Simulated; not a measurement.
# The cost of calculations on BH4SeS

BH4SeS has 7 atoms, and is taken here with a charge of +1 and with spin multiplicity 1. A run at the CCSD(T)/def2-TZVPP level (177 basis functions) finished in 49 s, on 2 threads of an Arm Neoverse V1.

Neighbour distances include: Se–S 2.19 Å, B–Se 2.02 Å, Se–H 1.48 Å, S–H 1.35 Å. Single points, computed with an electronic-structure code. Settings: def2-TZVPP (177 functions). Each run used 2 threads of an Arm Neoverse V1.
- PBE-D4: 2.0 s; energy −2826.13228 hartree
- r²SCAN-D4: 4.4 s; energy −2826.64887 hartree
- B3LYP-D4: 2.9 s; energy −2826.77685 hartree
- PBE0-D4: 2.7 s; energy −2826.24916 hartree, HOMO–LUMO gap 5.13 eV
- ωB97M-V: 9.5 s; energy −2826.52474 hartree
- CCSD(T) (15 frozen orbitals): 49 s; energy −2824.72949 hartree, correlation energy −0.60717 hartree

On like hardware and at like settings, r²SCAN-D4 took about 2.2 times as long as PBE-D4, ωB97M-V about 4.6 times and CCSD(T) about 24 times.

The CCSD(T) run was launched with `dft run in.yaml --threads 2 --pin off --events-out ev --progress --plain --max-ram 4352MiB`.

Times are wall-clock times, each measured once on a host shared with other jobs, which makes it rough. The program was a development build of December 2026, and later builds may differ in speed. Unless noted, its times include a search for a lower state from other starts. Results belong to these settings; their convergence is not shown here.
